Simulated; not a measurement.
# C2HBGe at 3 levels of theory: results, times and hardware

C2HBGe (SMILES C#C[B]=[Ge]) has 5 atoms, and is taken here as neutral and with spin multiplicity 3, which need not be its ground state. A run at the CCSD(T)/def2-TZVPP level (155 basis functions) finished in 2.3 min, on 1 thread of an AMD EPYC (Zen 3). Every run below took under five minutes.

Neighbour distances: B–Ge 1.90 Å, C–C 1.22 Å, B–C 1.45 Å, C–H 1.05 Å. Single points, run with an electronic-structure code. Settings: unrestricted. Hardware for each run: 1 thread of an AMD EPYC (Zen 3).

| Method | Basis | Energy (hartree) | Wall time | Notes |
| --- | --- | --- | --- | --- |
| r²SCAN-D4 | def2-SVP (79 functions) | −2178.11511 | 13 s | no search from other starts |
| HF | STO-3G (34 functions) | −2151.32258 | 11 s |  |

No cost ratio is given, since the runs differ in settings. ⟨S²⟩ of the unrestricted determinant reaches 2.37, against 2.00 for a pure spin state. A busy host probably lengthened the runs of r²SCAN-D4/def2-SVP and HF/STO-3G.

Another geometry was used too. Neighbour distances: B–Ge 1.96 Å, C–C 1.23 Å, B–C 1.46 Å, C–H 1.08 Å. Single point, computed with an electronic-structure code. Settings: def2-TZVPP (155 functions); unrestricted. CCSD(T) (12 frozen orbitals) took 2.3 min on 1 thread of an AMD EPYC (Zen 3). Result: energy −2176.91029 hartree, correlation energy −0.62450 hartree.

⟨S²⟩ of the unrestricted determinant reaches 2.25, against 2.00 for a pure spin state.

The CCSD(T)/def2-TZVPP run was launched with `dft run input.yaml --threads 1 --pin off --max-ram 2610MiB --events-out events.jsonl --progress --plain --runs-dir runs`.

Each time is the wall time of a single run on a shared host, where other jobs can slow it. The program was a development build of December 2026, and later builds may differ in speed. Unless noted, its times include a search for a lower state from other starts. Results belong to these settings; their convergence is not shown here.
